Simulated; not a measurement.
# What r²SCAN and HSE06 cost for Ga2Al2P4

The system is an interface cell of composition Ga2Al2P4. A run at the HSE06 level (8 atoms, 4×4×1 k mesh) took 14 s, on one NVIDIA H100 GPU and 2 threads of an AMD EPYC 7R13 (Zen 3). Every run below took under a minute.

Cell: 8 atoms, edges of 3.846, 3.846 and 10.934 Å, angles of 90°. Single points with forces, populations and analysis of states, run with an electronic-structure code. Settings: a 4×4×1 k mesh; no spin polarisation. Each run used one NVIDIA H100 GPU and 2 threads of an AMD EPYC 7R13 (Zen 3).

| Method | Basis | Gap (eV) | Largest force (eV/Å) | Wall time | Notes |
| --- | --- | --- | --- | --- | --- |
| r²SCAN | PAW, 500 eV | 1.81 | 0.039 | 3.9 s | also fields on a grid |
| HSE06 | PAW, 420 eV | 2.19 | 0.086 | 14 s |  |

No cost ratio is given, since the runs differ in settings.

The HSE06 run was launched with `dft run in.yaml --threads 2 --pin off --max-ram 20900MiB --runs-dir r --events-out ev --progress --plain --backend cuda --devices 0, --max-vram 18GiB`.

Times are wall-clock times, each measured once on a host shared with other jobs, which makes it rough. Other jobs may have used the GPU too. The times of the program are those of a development build of December 2026. Gaps lie between the cell's highest filled and lowest empty level on the k mesh. Results belong to these settings; their convergence is not shown here.
